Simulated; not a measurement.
# How long does r²SCAN take for CHBN?

CHBN (SMILES [B+]=[N+]=[CH-]) has 4 atoms, and is taken here with a charge of +1 and with spin multiplicity 1. A run at the r²SCAN-D4/def2-SVP level (47 basis functions) needed 1.7 s, on 1 thread of an AMD EPYC (Zen 3). Every run below took under ten seconds.

Neighbour distances: C–N 1.17 Å, B–N 1.36 Å, C–H 1.07 Å. Single points, run with an electronic-structure code. Each one ran with 1 thread of an AMD EPYC (Zen 3).
- r²SCAN-D4 (def2-SVP, 47 functions; no search from other starts): 1.7 s; energy −117.65037 hartree, HOMO–LUMO gap 0.53 eV
- HF (STO-3G, 16 functions): 0.26 s; energy −115.66796 hartree

No cost ratio is given, since the runs differ in settings.

The r²SCAN-D4/def2-SVP run was launched with `dft run input.yaml --threads 1 --pin off --max-ram 2610MiB --events-out events.jsonl --progress --plain --runs-dir runs`.

Times are wall-clock times, each measured once on a host shared with other jobs, which makes it rough. The program was a development build of December 2026, and later builds may differ in speed. Unless noted, its times include a search for a lower state from other starts. Results belong to these settings; their convergence is not shown here.
